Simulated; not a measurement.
# The cost of calculations on C2H3GaMg

C2H3GaMg has 7 atoms, and is taken here as neutral and with spin multiplicity 1. A run at the r²SCAN-D4/def2-SVP level (93 basis functions) finished in 3.9 s, on 2 threads of an Intel Xeon at 2.5 GHz (Skylake/Cascade Lake). Every run below took under ten seconds.

Neighbour distances include: Mg–Ga 2.79 Å, Ga–C 2.14 Å, Mg–C 2.45 to 2.71 Å, C–C 1.22 Å. Single points, run with an electronic-structure code. Each one ran with 2 threads of an Intel Xeon at 2.5 GHz (Skylake/Cascade Lake).

| Method | Basis | Energy (hartree) | HOMO–LUMO gap (eV) | Wall time | Notes |
| --- | --- | --- | --- | --- | --- |
| r²SCAN-D4 | def2-SVP (93 functions) | −2202.35923 | 2.64 | 3.9 s | no search from other starts |
| HF | STO-3G (40 functions) | −2174.32446 | – | 3.9 s |  |

No cost ratio is given, since the runs differ in settings.

The r²SCAN-D4/def2-SVP run was launched with `dft run input.yaml --threads 2 --pin off --max-ram 4350MiB --events-out events.jsonl --progress --plain --runs-dir runs`.

Each time is the wall time of a single run on a host shared with other jobs, which makes it rough. The times of the program are those of a development build of December 2026. Unless noted, its times include a search for a lower state from other starts. The results hold for the settings shown, and need not be converged.
